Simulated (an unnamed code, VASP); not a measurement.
# How long does r²SCAN take for Ba2SrI6?

The system is a crystal of composition Ba2SrI6. A relaxation of cell and atoms at the r²SCAN+rVV10 level (9 atoms, 4×4×4 k mesh) took 70 s in the unnamed code, on 4 threads of an AMD EPYC 7R43 (Zen 3).

Starting cell: 9 atoms, space group Fm-3m, edges of 8.104 Å, angles of 60°, 41.82 Å³ per atom. Relaxation of cell and atoms, computed with the unnamed code. Settings: plane waves to 500 eV with PAW; a 4×4×4 k mesh; no spin polarisation. r²SCAN+rVV10 took 70 s on 4 threads of an AMD EPYC 7R43 (Zen 3). Result: relaxed volume 43.28 Å³/atom, gap 2.93 eV.

Starting cell: 9 atoms, space group Fm-3m, edges of 8.069 Å, angles of 60°, 41.28 Å³ per atom. Relaxation of cell and atoms, run with VASP 6.6.1. Settings: plane waves to 500 eV with PAW (Ba_sv, I, Sr_sv); a 4×4×4 k mesh; no spin polarisation; PBEsol. Result: relaxed volume 42.04 Å³/atom, gap 2.27 eV.

The r²SCAN+rVV10 run was launched with `dft run input.yaml --threads 4 --pin off --max-ram 4608MiB --backend cpu --events-out ev --progress --plain --runs-dir out`.

Each time is the wall time of a single run on a shared host, where other jobs can slow it. The unnamed code was a development build of December 2026, and later builds may differ in speed. Gaps are read on the k mesh, which can miss the band edges. Results belong to these settings; their convergence is not shown here.
